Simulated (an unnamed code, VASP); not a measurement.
Hf16CO31 at 3 levels of theory: results, times and hardware

The system is a supercell of composition Hf16CO31 with a charge of −1 per cell. A run at the HSE06 level (48 atoms, 1×1×1 shifted k mesh) finished in 65 s in the unnamed code, on one NVIDIA H100 GPU and 4 threads of an AMD EPYC 7R13 (Zen 3).

Cell: 48 atoms, edges of 10.192, 10.353 and 5.271 Å, angles of 90°, 99.6° and 90°, 11.42 Å³ per atom. Single points with forces, populations and analysis of states, computed with the unnamed code. Settings: a 1×1×1 shifted k mesh; spin-polarised; symmetry off. Each one ran with one NVIDIA H100 GPU and 4 threads of an AMD EPYC 7R13 (Zen 3).

Method  Basis        Gap (eV)  Largest force (eV/Å)  Net moment (μB)  Wall time
r²SCAN  PAW, 500 eV  1.24      0.176                 1.00             15 s
HSE06   PAW, 420 eV  2.06      0.280                 1.00             65 s

No cost ratio is given, since the runs differ in settings. At one k point in this cell, the results of HSE06 may be off.

Another structure of this composition: 48 atoms, edges of 7.216, 7.216 and 10.064 Å, angles of 90°, 90° and 91.6°, 10.91 Å³ per atom. Single point with forces, stress and populations, run with VASP 6.6.1. Settings: plane waves to 520 eV with PAW (C, Hf_pv, O); a 2×2×1 k mesh; spin-polarised PBE. Result: largest force 2.478 eV/Å, net moment 1.00 μB.

The forces show that the atoms are well away from equilibrium.

The HSE06 run was launched with:
    dft run in.yaml --threads 4 --pin off --max-ram 61750MiB --runs-dir r --events-out ev --progress --plain --backend cuda --devices 0, --max-vram 37GiB

Times are wall-clock times, each measured once on a shared host, where other jobs can slow it. Other jobs may have used the GPU too. The times of the unnamed code are those of a development build of December 2026. With spin, its times can include a search for a lower state. Gaps lie between the cell's highest filled and lowest empty level on the k mesh. The 1×1×1 mesh is coarse, and a denser one would cost more. The results hold for the settings shown, and need not be converged.
